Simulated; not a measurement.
# How long does r²SCAN take for MgMn2Se4O12?

The system is a periodic cell of composition MgMn2Se4O12. A run at the r²SCAN level (19 atoms, 4×3×3 k mesh) finished in 11 min, on 2 threads of an Intel Xeon at 2.5 GHz (Skylake/Cascade Lake).

Cell: 19 atoms, space group P1, edges of 5.445, 6.895 and 7.892 Å, angles of 91.3°, 93.2° and 96.2°, 15.47 Å³ per atom. Single points with forces, stress, populations and field gradients, run with an electronic-structure code. Settings: a 4×3×3 k mesh; spin-polarised. Hardware for each run: 2 threads of an Intel Xeon at 2.5 GHz (Skylake/Cascade Lake).
- PBE (plane waves to 420 eV with PAW): 5.8 min; gap 0.51 eV, pressure −1.6 GPa, largest force 0.516 eV/Å, net moment 8.00 μB
- r²SCAN (plane waves to 500 eV with PAW): 11 min; gap 0.85 eV, pressure −5.9 GPa, largest force 1.078 eV/Å, net moment 8.00 μB

No cost ratio is given, since the runs differ in settings. The forces show that the atoms are well away from equilibrium.

The r²SCAN run was launched with `dft run input.yaml --threads 2 --pin off --max-ram 5120MiB --backend cpu --events-out ev --progress --plain --runs-dir out`.

Times are wall-clock times, each measured once on a host shared with other jobs, which makes it rough. The times of the program are those of a development build of December 2026. With spin, its times can include a search for a lower state. Gaps are read on the k mesh, which can miss the band edges. Results belong to these settings; their convergence is not shown here.
